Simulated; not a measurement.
# How long does CCSD(T) take for C2H5ClFIn?

C2H5ClFIn (SMILES C[CH2][In]([F])[Cl]) has 10 atoms, and is taken here as neutral and with spin multiplicity 1. A run at the CCSD(T)/def2-TZVPP level (255 basis functions) finished in 5.2 min, on 4 threads of an Arm Neoverse V2.

Neighbour distances include: In–Cl 2.32 Å, In–F 1.95 Å, In–C 2.14 Å, C–C 1.52 Å. Single points, computed with an electronic-structure code. Settings: core potential. Each run used 4 threads of an Arm Neoverse V2.

| Method | Basis | Energy (hartree) | Correlation energy (hartree) | HOMO–LUMO gap (eV) | Dipole (D) | Wall time | Notes |
| --- | --- | --- | --- | --- | --- | --- | --- |
| LDA | def2-TZVPP (255 functions) | −826.37769 | – | 4.51 | – | 1.5 s |  |
| revPBE-D4 | def2-TZVPP (255 functions) | −829.50152 | – | 4.67 | – | 2.4 s |  |
| B97M-V | def2-TZVPP (255 functions) | −829.42398 | – | 5.04 | – | 12 s |  |
| r²SCAN-D4 | def2-TZVPP (255 functions) | −829.52797 | – | 5.14 | 4.50 | 6.0 s | also forces |
| HF | def2-TZVPP (255 functions) | −826.96917 | – | – | 4.57 | 19 s | also forces |
| HSE06-D4 | def2-TZVPP (255 functions) | −829.21696 | – | 5.98 | – | 4.2 s |  |
| PBE0-D4 | def2-TZVPP (255 functions) | −829.23533 | – | 6.75 | – | 3.9 s |  |
| r²SCANh-D4 | def2-TZVPP (255 functions) | −829.50383 | – | 5.92 | – | 6.5 s |  |
| PBE-QIDH | def2-TZVPP (255 functions) | −828.92080 | – | – | – | 7.5 s | 12 frozen orbitals |
| MP2 | def2-QZVPP (473 functions) | −828.32364 | −1.33141 | – | – | 25 s | 12 frozen orbitals |
| RPA@PBE | def2-TZVPP (255 functions) | −828.57166 | −1.67333 | – | – | 8.5 s | 12 frozen orbitals |
| CCSD(T) | def2-TZVPP (255 functions) | −828.11473 | −1.14557 | – | – | 5.2 min | 12 frozen orbitals |

At the same numerical settings on the same kind of machine, PBE-QIDH/def2-TZVPP took about 5.0 times as long as LDA/def2-TZVPP, RPA@PBE/def2-TZVPP about 5.7 times and CCSD(T)/def2-TZVPP about 210 times. No ratio to LDA/def2-TZVPP is drawn for r²SCAN-D4/def2-TZVPP or MP2/def2-QZVPP, since the runs differ in settings.

The CCSD(T)/def2-TZVPP run was launched with `dft run in.yaml --threads 4 --pin off --events-out ev --progress --plain --max-ram 10444MiB`.

Times are wall-clock times, each measured once on a shared host, where other jobs can slow it. The times of the program are those of a development build of December 2026. Unless noted, its times include a search for a lower state from other starts. Results belong to these settings; their convergence is not shown here.
